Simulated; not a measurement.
HgI2 at 9 levels of theory: results, times and hardware

HgI2 has 3 atoms, and is taken here as neutral and with spin multiplicity 3, which need not be its ground state. A run at the RPA@PBE/def2-TZVP level (143 basis functions) took 23 s, on 4 threads of an Arm Neoverse V1, building on an earlier run.

Neighbour distances: Hg–I 2.96 Å. Single points, run with an electronic-structure code. Settings: def2-TZVP (143 functions); unrestricted; no search from other starts; core potential; started from an earlier run. Each one ran with 4 threads of an Arm Neoverse V1.

Method     Energy (hartree)  Correlation energy (hartree)  Wall time  Notes
PBE-D4     −748.93223        –                             12 s
r²SCAN-D4  −749.21105        –                             30 s
HF         −745.85323        –                             8.5 s
B3LYP-D4   −749.16092        –                             17 s
PBE0-D4    −748.92783        –                             23 s
ωB97M-V    −748.77005        –                             2.8 min
PBE-QIDH   −748.42099        –                             30 s       8 frozen orbitals
MP2        −747.26096        −1.40773                      7.0 s      8 frozen orbitals
RPA@PBE    −747.59554        −1.82217                      23 s       8 frozen orbitals

No ratio to PBE-D4 is drawn for the higher levels, because of a start from an earlier run.

The RPA@PBE run was launched with:
    dft run in.yaml --threads 4 --pin off --events-out ev --progress --plain --max-ram 3916MiB

Each time is the wall time of a single run on a host shared with other jobs, which makes it rough. The times of the program are those of a development build of December 2026. The results hold for the settings shown, and need not be converged.
